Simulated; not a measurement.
# SnSi2H5OF: results and run times by method

SnSi2H5OF (SMILES F[SiH2][O+]1[SiH2][Sn-2]1.[H+]) has 10 atoms, and is taken here as neutral and with spin multiplicity 1. A run at the r²SCAN-D4/def2-SVP level (115 basis functions) needed 3.0 s, on 2 threads of an Intel Xeon Platinum 8259CL (Cascade Lake).

Neighbour distances include: Sn–Si 2.74 Å, Sn–O 2.49 Å, Si–F 1.61 Å, Si–O 1.60 to 1.83 Å. No bond of normal length joins SnSi2H4OF and H, which come within 2.15 Å. Single points, run with an electronic-structure code. Each run used 2 threads of an Intel Xeon Platinum 8259CL (Cascade Lake).

| Method | Basis | Energy (hartree) | HOMO–LUMO gap (eV) | Wall time | Notes |
| --- | --- | --- | --- | --- | --- |
| r²SCAN-D4 | def2-SVP (115 functions) | −970.98409 | 0.33 | 3.0 s | no search from other starts; core potential |
| HF | STO-3G (60 functions) | −6709.12052 | – | 1.6 s |  |

No ratio is drawn from the two times, since the runs differ in settings.

The r²SCAN-D4/def2-SVP run was launched with `dft run input.yaml --threads 2 --pin off --max-ram 4350MiB --events-out events.jsonl --progress --plain --runs-dir runs`.

Each time is the wall time of a single run on a shared host, where other jobs can slow it. The program was a development build of December 2026, and later builds may differ in speed. Unless noted, its times include a search for a lower state from other starts. The results hold for the settings shown, and need not be converged.
